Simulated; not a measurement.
# CHClGeLi: results and run times by method

CHClGeLi (SMILES [Li]1<-[Cl][CH][Ge]1) has 5 atoms, and is taken here as neutral and with spin multiplicity 2. A run at the r²SCAN-D4/def2-SVP level (78 basis functions) needed 6.0 s, on 1 thread of an Arm Neoverse V1. Every run below took under ten seconds.

Neighbour distances include: Ge–C 1.82 Å, Li–Ge 2.51 Å, C–Cl 1.81 Å, Li–Cl 2.23 Å. Single points, computed with an electronic-structure code. Settings: unrestricted. Hardware for each run: 1 thread of an Arm Neoverse V1.

| Method | Basis | Energy (hartree) | Wall time | Notes |
| --- | --- | --- | --- | --- |
| r²SCAN-D4 | def2-SVP (78 functions) | −2582.88678 | 6.0 s | no search from other starts |
| HF | STO-3G (38 functions) | −2551.62032 | 2.0 s |  |

No ratio is drawn from the two times, since the runs differ in settings. ⟨S²⟩ of the unrestricted determinant reaches 1.41, against 0.75 for a pure spin state.

The r²SCAN-D4/def2-SVP run was launched with `dft run input.yaml --threads 1 --pin off --max-ram 2610MiB --events-out events.jsonl --progress --plain --runs-dir runs`.

Times are wall-clock times, each measured once on a shared host, where other jobs can slow it. The program was a development build of December 2026, and later builds may differ in speed. Unless noted, its times include a search for a lower state from other starts. Results belong to these settings; their convergence is not shown here.
